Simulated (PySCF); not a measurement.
# How long does CAM-B3LYP take for HoN4H8?

HoN4H8 has 13 atoms, and is taken here with a charge of −1 and with spin multiplicity 1. A run at the CAM-B3LYP level (129 basis functions) needed 12 s in PySCF, on 2 threads of an Intel Xeon 6975P-C (Granite Rapids), building on an earlier run.

Neighbour distances: Ho–N 2.25 Å, N–H 1.02 Å. Single points with forces, computed with PySCF 2.14.0. Settings: Ho lcecp-1-SVP with ECP56, N def2-SVP, H def2-SVP (129 functions); density fitting; 10 f electrons in the core, outside the multiplicity; started from an earlier run. Each one ran with 2 threads of an Arm Neoverse V1.

| Method | Energy (hartree) | HOMO–LUMO gap (eV) | Wall time |
| --- | --- | --- | --- |
| BLYP | −261.34932 | 3.09 | 9.7 s |
| BP86 | −261.53250 | 3.37 | 9.7 s |
| M06-L | −261.44188 | 4.32 | 16 s |
| HF | −259.63714 | 10.60 | 4.5 s |

No ratio to BLYP is drawn for M06-L, because of a start from an earlier run. The highest filled level lies above zero in at least one run, where the extra charge is then held only by the finite basis.

Another geometry was used too. Neighbour distances: Ho–N 2.24 Å, N–H 1.02 Å. Single point with forces, computed with PySCF 2.14.0. Settings: Ho lcecp-1-SVP with ECP56, N def2-SVP, H def2-SVP (129 functions); density fitting; 10 f electrons in the core, outside the multiplicity; started from an earlier run. CAM-B3LYP took 12 s on 2 threads of an Intel Xeon 6975P-C (Granite Rapids). Result: energy −261.33426 hartree, HOMO–LUMO gap 7.26 eV.

The CAM-B3LYP run was launched with `OMP_NUM_THREADS=2 python run.py`.

Each time is the wall time of a single run on a shared host, where other jobs can slow it. The results hold for the settings shown, and need not be converged.
